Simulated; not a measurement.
# CGaOP at 2 levels of theory: results, times and hardware

CGaOP has 4 atoms, and is taken here as neutral and with spin multiplicity 1. A run at the r²SCAN-D4/def2-SVP level (78 basis functions) finished in 2.2 s, on 1 thread of an Arm Neoverse V1.

Neighbour distances include: Ga–O 2.02 Å, Ga–C 2.24 Å, P–O 1.77 Å, C–P 1.65 Å. Single points, run with an electronic-structure code. Hardware for each run: 1 thread of an Arm Neoverse V1.

| Method | Basis | Energy (hartree) | Wall time | Notes |
| --- | --- | --- | --- | --- |
| r²SCAN-D4 | def2-SVP (78 functions) | −2378.88562 | 2.2 s | no search from other starts |
| HF | STO-3G (37 functions) | −2348.84636 | 0.91 s |  |

No cost ratio is given, since the runs differ in settings.

The r²SCAN-D4/def2-SVP run was launched with `dft run input.yaml --threads 1 --pin off --max-ram 2610MiB --events-out events.jsonl --progress --plain --runs-dir runs`.

Times are wall-clock times, each measured once on a shared host, where other jobs can slow it. The program was a development build of December 2026, and later builds may differ in speed. Unless noted, its times include a search for a lower state from other starts. Results belong to these settings; their convergence is not shown here.
